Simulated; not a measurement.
# Li3H2: results and run times by method

Li3H2 has 5 atoms, and is taken here as neutral and with spin multiplicity 2. A run at the CCSD(T)/def2-TZVPD level (69 basis functions) took 1.3 s, on 4 threads of an Arm Neoverse V1, building on an earlier run.

Neighbour distances: Li–Li 2.82 to 3.03 Å, Li–H 1.70 to 1.71 Å. Single points, computed with an electronic-structure code. Settings: unrestricted; no search from other starts. Each one ran with 4 threads of an Arm Neoverse V1.

| Method | Basis | Energy (hartree) | Correlation energy (hartree) | Wall time | Notes |
| --- | --- | --- | --- | --- | --- |
| BLYP-D4 | def2-TZVP (54 functions) | −23.73216 | – | 0.50 s | started from an earlier run |
| PBE-D4 | def2-TZVP (54 functions) | −23.66260 | – | 0.45 s | started from an earlier run |
| r²SCAN-D4 | def2-TZVP (54 functions) | −23.72024 | – | 1.0 s | started from an earlier run |
| HF | STO-3G (17 functions) | −23.14723 | – | 0.05 s |  |
| CAM-B3LYP-D4 | def2-TZVP (54 functions) | −23.70573 | – | 0.51 s | started from an earlier run |
| LC-ωPBE | def2-TZVP (54 functions) | −23.70472 | – | 0.60 s | started from an earlier run |
| ωB97X-V | def2-TZVP (54 functions) | −23.72354 | – | 1.8 s | started from an earlier run |
| MP2 | def2-TZVP (54 functions) | −23.64059 | −0.13757 | 0.15 s | no frozen orbitals; started from an earlier run |
| RPA@PBE | def2-TZVP (54 functions) | −23.81213 | −0.31953 | 0.55 s | no frozen orbitals; started from an earlier run |
| CCSD(T) | def2-TZVPD (69 functions) | −23.67828 | −0.17221 | 1.3 s | no frozen orbitals; started from an earlier run |

No ratio to PBE-D4/def2-TZVP is drawn for the higher levels, because of different settings or a start from an earlier run.

The CCSD(T)/def2-TZVPD run was launched with `dft run in.yaml --threads 4 --pin off --events-out ev --progress --plain --max-ram 3916MiB`.

Each time is the wall time of a single run on a shared host, where other jobs can slow it. The times of the program are those of a development build of December 2026. Results belong to these settings; their convergence is not shown here.
